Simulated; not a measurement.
What PBE and r²SCAN cost for Sc4ZrF2

The system is a crystal of composition Sc4ZrF2. A run at the r²SCAN level (7 atoms, 12×12×2 k mesh) needed 2.4 min, on 1 thread of an Intel Xeon at 2.7 GHz. Every run below took under five minutes.

Cell: 7 atoms, space group P-3m1, edges of 3.255, 3.255 and 15.928 Å, angles of 90°, 90° and 120°, 20.88 Å³ per atom. Single points with forces, stress and populations, run with an electronic-structure code. Settings: spin-polarised. Each run used 1 thread of an Intel Xeon at 2.7 GHz.

Method  Basis        k mesh   Gap (eV)  Pressure (GPa)  Largest force (eV/Å)  Net moment (μB)  Wall time
PBE     PAW, 420 eV  6×6×2    none      0.1             0.023                 1.91             37 s
r²SCAN  PAW, 500 eV  12×12×2  none      −0.5            0.184                 2.37             2.4 min

No cost ratio is given, since the runs differ in settings.

The r²SCAN run was launched with:
    dft run input.yaml --threads 1 --pin off --max-ram 2560MiB --backend cpu --events-out ev --progress --plain --runs-dir out

Each time is the wall time of a single run on a host shared with other jobs, which makes it rough. The times of the program are those of a development build of December 2026. With spin, its times can include a search for a lower state. Some runs may not have reached the lowest state. The results hold for the settings shown, and need not be converged.
